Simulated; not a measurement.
# Timings for CH6BrNSi: PBE, CCSD(T) and more

CH6BrNSi has 10 atoms, and is taken here as neutral and with spin multiplicity 1. A run at the CCSD(T)/def2-TZVPP level (236 basis functions) needed 75 s, on 8 threads of an Arm Neoverse V1. Every run below took under five minutes.

Neighbour distances include: Si–N 1.63 Å, Si–C 1.82 Å, Si–H 1.48 Å, N–H 1.01 to 1.07 Å. No bond of normal length joins CH6NSi and Br, which come within 2.06 Å. The geometry comes from a search for a transition state. Single points, computed with an electronic-structure code. Hardware for each run: 8 threads of an Arm Neoverse V1.

| Method | Basis | Energy (hartree) | Correlation energy (hartree) | HOMO–LUMO gap (eV) | Wall time | Notes |
| --- | --- | --- | --- | --- | --- | --- |
| LDA | def2-TZVPP (236 functions) | −2954.60604 | – | – | 1.2 s |  |
| PBE-D4 | def2-TZVPP (236 functions) | −2959.51507 | – | – | 1.8 s |  |
| B97M-V | def2-TZVPP (236 functions) | −2959.62541 | – | – | 5.5 s |  |
| r²SCAN-D4 | def2-TZVPP (236 functions) | −2960.07556 | – | – | 2.8 s |  |
| HF | STO-3G (43 functions) | −2924.80993 | – | – | 0.10 s |  |
| B3LYP-D4 | def2-TZVPP (236 functions) | −2960.24138 | – | – | 1.6 s |  |
| PBE0-D4 | def2-TZVPP (236 functions) | −2959.64120 | – | 2.94 | 1.6 s |  |
| ωB97M-V | def2-TZVPP (236 functions) | −2959.95497 | – | – | 4.4 s |  |
| B2PLYP | def2-TZVPP (236 functions) | −2959.58330 | – | – | 2.9 s | 16 frozen orbitals |
| MP2 | def2-QZVPP (453 functions) | −2958.42508 | −1.14951 | – | 11 s | 16 frozen orbitals |
| RPA@PBE | def2-TZVPP (236 functions) | −2958.44532 | −1.28985 | – | 5.5 s | 16 frozen orbitals |
| CCSD(T) | def2-TZVPP (236 functions) | −2958.07407 | −0.86200 | – | 75 s | 16 frozen orbitals |

With matching settings and hardware, B2PLYP/def2-TZVPP took about 1.6 times as long as PBE-D4/def2-TZVPP, RPA@PBE/def2-TZVPP about 3.1 times and CCSD(T)/def2-TZVPP about 42 times. No ratio to PBE-D4/def2-TZVPP is drawn for MP2/def2-QZVPP, since the runs differ in settings.

The CCSD(T)/def2-TZVPP run was launched with `dft run in.yaml --threads 8 --pin off --events-out ev --progress --plain --max-ram 19148MiB`.

Times are wall-clock times, each measured once on a shared host, where other jobs can slow it. The times of the program are those of a development build of December 2026. Unless noted, its times include a search for a lower state from other starts. Results belong to these settings; their convergence is not shown here.
